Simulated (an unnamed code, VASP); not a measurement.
BaHg3 at 4 levels of theory: results, times and hardware

The system is a crystal of composition BaHg3. A run at the HSE06 level (4 atoms, 4×4×4 k mesh) needed 39 s in the unnamed code, on 2 threads of an Arm Neoverse V2.

Cell: 4 atoms, space group Pm-3m, edges of 5.063 Å, angles of 90°, 32.44 Å³ per atom. Single points with forces and stress, computed with the unnamed code. Settings: no spin polarisation. Each one ran with 2 threads of an Arm Neoverse V2.

Method  Basis        k mesh  Gap (eV)  Pressure (GPa)  Wall time  Notes
PBE     PAW, 420 eV  8×8×8   none      0.0             4.8 s
r²SCAN  PAW, 500 eV  8×8×8   none      −0.9            15 s       also populations and fields on a grid
HSE06   PAW, 420 eV  4×4×4   none      0.0             39 s       also populations and fields on a grid

No ratio to PBE is drawn for r²SCAN or HSE06, since the runs differ in settings.

The cell is the same as above. Single points, run with VASP 6.6.1. Settings: no spin polarisation.

Method      Basis                    k mesh  Gap (eV)  Pressure (GPa)
PBE-D3(BJ)  PAW (Ba_sv, Hg), 500 eV  8×8×8   none      −1.5
r²SCAN      PAW (Ba_sv, Hg), 550 eV  8×8×8   none      −0.7
HSE06       PAW (Ba_sv, Hg), 400 eV  4×4×4   none      0.2

The HSE06 (unnamed code) run was launched with:
    dft run input.yaml --threads 2 --pin off --max-ram 2662MiB --backend cpu --events-out ev --progress --plain --runs-dir out

Each time is the wall time of a single run on a shared host, where other jobs can slow it. The unnamed code was a development build of December 2026, and later builds may differ in speed. Results belong to these settings; their convergence is not shown here.
